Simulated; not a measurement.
# C4H6Cl2O2 at 3 levels of theory: results, times and hardware

C4H6Cl2O2 (SMILES COC(=O)CC(Cl)Cl) has 14 atoms, and is taken here as neutral and with spin multiplicity 1. A run at the CCSD(T)/def2-SVP level (150 basis functions) took 46 s, on 4 threads of an Arm Neoverse V1. Every run below took under a minute.

Neighbour distances: C–Cl 1.80 Å, C–O 1.22 to 1.44 Å, C–C 1.52 Å, C–H 1.10 to 1.11 Å. Single points, computed with an electronic-structure code. Each one ran with 4 threads of an Arm Neoverse V1.

| Method | Basis | Energy (hartree) | Correlation energy (hartree) | Wall time | Notes |
| --- | --- | --- | --- | --- | --- |
| MP2 | def2-TZVPP (354 functions) | −1225.35062 | −1.50910 | 12 s | 16 frozen orbitals |
| CCSD(T) | def2-SVP (150 functions) | −1224.45005 | −1.28153 | 46 s | 16 frozen orbitals |

No ratio is drawn from the two times, since the runs differ in settings.

Another geometry was used too. Neighbour distances: C–Cl 1.78 Å, C–O 1.20 to 1.42 Å, C–C 1.52 Å, C–H 1.09 Å. Single point, computed with an electronic-structure code. Settings: def2-SVP (150 functions); no search from other starts. r²SCAN-D4 took 2.2 s on 4 threads of an Arm Neoverse V1. Result: energy −1226.15531 hartree.

The CCSD(T)/def2-SVP run was launched with `dft run input.yaml --threads 4 --pin off --max-ram 7830MiB --events-out events.jsonl --progress --plain --runs-dir runs`.

Each time is the wall time of a single run on a shared host, where other jobs can slow it. The times of the program are those of a development build of December 2026. Unless noted, its times include a search for a lower state from other starts. The results hold for the settings shown, and need not be converged.
